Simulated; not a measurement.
# Timings for C4H9NSi2: HF and r²SCAN

C4H9NSi2 (SMILES C=C(C#N)C[SiH2][SiH3]) has 16 atoms, and is taken here as neutral and with spin multiplicity 1. A run at the r²SCAN-D4/def2-SVP level (151 basis functions) took 3.3 s, on 2 threads of an Intel Xeon at 2.7 GHz. Every run below took under ten seconds.

Neighbour distances include: Si–Si 2.31 Å, Si–C 1.93 Å, C–N 1.15 Å, C–C 1.33 to 1.49 Å. Single points, run with an electronic-structure code. Each run used 2 threads of an Intel Xeon at 2.7 GHz.

| Method | Basis | Energy (hartree) | Wall time | Notes |
| --- | --- | --- | --- | --- |
| r²SCAN-D4 | def2-SVP (151 functions) | −791.00823 | 3.3 s | no search from other starts |
| HF | STO-3G (52 functions) | −779.77468 | 0.47 s |  |

No ratio is drawn from the two times, since the runs differ in settings.

The r²SCAN-D4/def2-SVP run was launched with `dft run input.yaml --threads 2 --pin off --max-ram 5220MiB --events-out events.jsonl --progress --plain --runs-dir runs`.

Times are wall-clock times, each measured once on a host shared with other jobs, which makes it rough. The times of the program are those of a development build of December 2026. Unless noted, its times include a search for a lower state from other starts. The results hold for the settings shown, and need not be converged.
